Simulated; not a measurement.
The cost of calculations on C2H2FNa

C2H2FNa has 6 atoms, and is taken here as neutral and with spin multiplicity 1. A run at the r²SCAN-D4/def2-SVP level (67 basis functions) finished in 1.1 s, on 2 threads of an Arm Neoverse V1.

Neighbour distances include: Na–F 1.93 Å, Na–C 2.16 to 2.63 Å, C–F 1.49 Å, C–C 1.32 Å. Single points, run with an electronic-structure code. Each one ran with 2 threads of an Arm Neoverse V1.

Method     Basis                    Energy (hartree)  Wall time  Notes
r²SCAN-D4  def2-SVP (67 functions)  −339.15676        1.1 s      no search from other starts
HF         STO-3G (26 functions)    −333.77229        0.10 s

No cost ratio is given, since the runs differ in settings.

The r²SCAN-D4/def2-SVP run was launched with:
    dft run input.yaml --threads 2 --pin off --max-ram 4350MiB --events-out events.jsonl --progress --plain --runs-dir runs

Each time is the wall time of a single run on a shared host, where other jobs can slow it. The times of the program are those of a development build of December 2026. Unless noted, its times include a search for a lower state from other starts. Results belong to these settings; their convergence is not shown here.
